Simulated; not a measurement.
# What HF and r²SCAN cost for InSiHOF2

InSiHOF2 has 6 atoms, and is taken here as neutral and with spin multiplicity 1. A run at the r²SCAN-D4/def2-SVP level (91 basis functions) needed 6.0 s, on 1 thread of an Intel Xeon at 2.5 GHz (Skylake/Cascade Lake). Every run below took under ten seconds.

Neighbour distances include: In–Si 2.93 Å, In–O 2.27 Å, Si–F 1.64 to 1.65 Å, Si–O 1.55 Å. Single points, computed with an electronic-structure code. Each one ran with 1 thread of an Intel Xeon at 2.5 GHz (Skylake/Cascade Lake).
- r²SCAN-D4 (def2-SVP, 91 functions; no search from other starts; core potential): 6.0 s; energy −754.96336 hartree, HOMO–LUMO gap 4.71 eV
- HF (STO-3G, 52 functions): 2.5 s; energy −6239.00939 hartree

No cost ratio is given, since the runs differ in settings.

The r²SCAN-D4/def2-SVP run was launched with `dft run input.yaml --threads 1 --pin off --max-ram 2610MiB --events-out events.jsonl --progress --plain --runs-dir runs`.

Each time is the wall time of a single run on a shared host, where other jobs can slow it. The program was a development build of December 2026, and later builds may differ in speed. Unless noted, its times include a search for a lower state from other starts. Results belong to these settings; their convergence is not shown here.
